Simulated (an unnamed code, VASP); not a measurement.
# What r²SCAN cost for CeVO4

The system is a crystal of composition CeVO4. A relaxation of cell and atoms at the r²SCAN level (12 atoms, 4×4×4 k mesh) took 2.5 min in the unnamed code, on 2 threads of an Arm Neoverse V1, building on an earlier run.

Starting cell: 12 atoms, space group I4_1/amd, edges of 6.067 Å, angles of 106.3°, 106.3° and 116°, 14.18 Å³ per atom. Relaxation of cell and atoms, run with the unnamed code. Further output: DOS, Bader charges, populations and fields on a grid. Settings: plane waves to 500 eV with PAW; a 4×4×4 k mesh; no spin polarisation; started from an earlier run. r²SCAN took 2.5 min on 2 threads of an Arm Neoverse V1. Result: relaxed volume 14.27 Å³/atom, no gap.

Another cell: 12 atoms, space group I4_1/amd, edges of 6.223 Å, angles of 106°, 106° and 116.6°, 15.28 Å³ per atom. Single point with forces, stress, populations and fields on a grid, run with VASP 6.6.1. Settings: plane waves to 520 eV with PAW (Ce, O, V_sv); a 4×4×4 k mesh; spin-polarised; PBE+U (U = 5 eV on Ce). Result: gap 2.05 eV, pressure 1.0 GPa, largest force 0.113 eV/Å.

The r²SCAN run was launched with `dft run input.yaml --threads 2 --pin off --max-ram 2560MiB --backend cpu --events-out ev --progress --plain --runs-dir out`.

Each time is the wall time of a single run on a shared host, where other jobs can slow it. The times of the unnamed code are those of a development build of December 2026. Gaps are read on the k mesh, which can miss the band edges. Some runs may not have reached the lowest state. Results belong to these settings; their convergence is not shown here.
